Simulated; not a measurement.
# The cost of calculations on TaZn15Si16P32

The system is a supercell of composition TaZn15Si16P32. A run at the HSE06 level (64 atoms, 1×1×1 shifted k mesh) took 62 s, on one NVIDIA GB300 GPU and 8 threads of an Arm Neoverse V2.

Cell: 64 atoms, edges of 10.705, 10.705 and 10.445 Å, angles of 90°, 18.70 Å³ per atom. Single point with forces, populations and analysis of states, computed with an electronic-structure code. Settings: plane waves to 420 eV with PAW; a 1×1×1 shifted k mesh; spin-polarised; symmetry off. HSE06 took 62 s on one NVIDIA GB300 GPU and 8 threads of an Arm Neoverse V2. Result: largest force 0.361 eV/Å.

At one k point in this cell, the results of HSE06 may be off.

Starting cell: 64 atoms, edges of 10.705, 10.705 and 10.445 Å, angles of 90°, 18.70 Å³ per atom. Its atoms' positions may differ from those above. Relaxation of the atoms, computed with an electronic-structure code. Further output: populations. Settings: plane waves to 420 eV with PAW; a 1×1×1 shifted k mesh; spin-polarised; symmetry off. PBEsol took 13 s on one NVIDIA GB300 GPU and 8 threads of an Arm Neoverse V2. Result: gap 0.24 eV, net moment 1.00 μB.

The HSE06 run was launched with `dft run in.yaml --threads 8 --pin off --max-ram 118750MiB --runs-dir r --events-out ev --progress --plain --backend cuda --devices 0,`.

Times are wall-clock times, each measured once on a shared host, where other jobs can slow it. Other jobs may have used the GPU too. The times of the program are those of a development build of December 2026. With spin, its times can include a search for a lower state. Gaps lie between the cell's highest filled and lowest empty level on the k mesh. The results hold for the settings shown, and need not be converged.
